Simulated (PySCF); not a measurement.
# The cost of calculations on CFN2O2S

CFN2O2S (SMILES N#C[N-]S(=O)(=O)F) has 7 atoms, and is taken here with a charge of −1 and with spin multiplicity 1. An NMR calculation at the PBE0/pcSseg-1 level (126 basis functions) took 7.7 s in PySCF, on 1 thread of an Arm Neoverse V1.

Neighbour distances: S–F 1.65 Å, S–O 1.45 Å, N–S 1.58 Å, C–N 1.17 to 1.31 Å. NMR calculations, computed with PySCF 2.14.0 (with in-house routines). Settings: density fitting. Each one ran with 1 thread of an Arm Neoverse V1.
- CAM-B3LYP (pcSseg-2, 259 functions): 34 s; mean C shielding 58.0 ppm, HOMO–LUMO gap 10.55 eV
- PBE0 (pcSseg-1, 126 functions; continuum solvent, methanol): 7.7 s; mean C shielding 63.7 ppm, HOMO–LUMO gap 8.16 eV

No ratio is drawn from the two times, since the runs differ in settings.

Each time is the wall time of a single run on a shared host, where other jobs can slow it. The results hold for the settings shown, and need not be converged.
